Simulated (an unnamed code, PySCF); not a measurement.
# C4H7NS at 3 levels of theory: results, times and hardware

C4H7NS (SMILES N#CCCCS) has 13 atoms, and is taken here as neutral and with spin multiplicity 1. A run at the CCSD(T)/def2-SVP level (123 basis functions) needed 20 s in the unnamed code, on 2 threads of an Intel Xeon at 2.7 GHz.

Neighbour distances include: C–S 1.83 Å, C–N 1.16 Å, C–C 1.46 to 1.54 Å, S–H 1.35 Å. Single points, computed with the unnamed code. Each one ran with 2 threads of an Intel Xeon at 2.7 GHz.

| Method | Basis | Energy (hartree) | Correlation energy (hartree) | Wall time | Notes |
| --- | --- | --- | --- | --- | --- |
| MP2 | def2-TZVPP (295 functions) | −608.64645 | −1.03499 | 14 s | 10 frozen orbitals |
| CCSD(T) | def2-SVP (123 functions) | −608.16424 | −0.92735 | 20 s | 10 frozen orbitals |

No cost ratio is given, since the runs differ in settings.

Another geometry was used too. Neighbour distances include: C–S 1.83 Å, C–N 1.14 Å, C–C 1.44 to 1.53 Å, S–H 1.33 Å. Single point, run with PySCF 2.14.0 (with in-house routines). Settings: def2-TZVP (234 functions); density fitting; continuum solvent, tetrahydrofuran. TPSS result: energy −609.72698 hartree, HOMO–LUMO gap 5.51 eV, dipole 4.08 D.

The CCSD(T)/def2-SVP run was launched with `dft run input.yaml --threads 2 --pin off --max-ram 4350MiB --events-out events.jsonl --progress --plain --runs-dir runs`.

Times are wall-clock times, each measured once on a host shared with other jobs, which makes it rough. The unnamed code was a development build of December 2026, and later builds may differ in speed. Unless noted, its times include a search for a lower state from other starts. The results hold for the settings shown, and need not be converged.
